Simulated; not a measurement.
What HF and r²SCAN cost for BGeSiH2

BGeSiH2 (SMILES [BH2][Ge]#[Si]) has 5 atoms, and is taken here as neutral and with spin multiplicity 2. A run at the r²SCAN-D4/def2-SVP level (74 basis functions) took 3.6 s, on 1 thread of an Intel Xeon Platinum 8488C (Sapphire Rapids).

Neighbour distances: Ge–Si 2.30 Å, B–Ge 1.99 Å, B–H 1.18 Å. Single points, run with an electronic-structure code. Settings: unrestricted. Each one ran with 1 thread of an Intel Xeon Platinum 8488C (Sapphire Rapids).

Method     Basis                    Energy (hartree)  Wall time  Notes
r²SCAN-D4  def2-SVP (74 functions)  −2392.01130       3.6 s      no search from other starts
HF         STO-3G (34 functions)    −2362.74537       1.8 s

No cost ratio is given, since the runs differ in settings.

The r²SCAN-D4/def2-SVP run was launched with:
    dft run input.yaml --threads 1 --pin off --max-ram 2610MiB --events-out events.jsonl --progress --plain --runs-dir runs

Times are wall-clock times, each measured once on a shared host, where other jobs can slow it. The times of the program are those of a development build of December 2026. Unless noted, its times include a search for a lower state from other starts. Results belong to these settings; their convergence is not shown here.
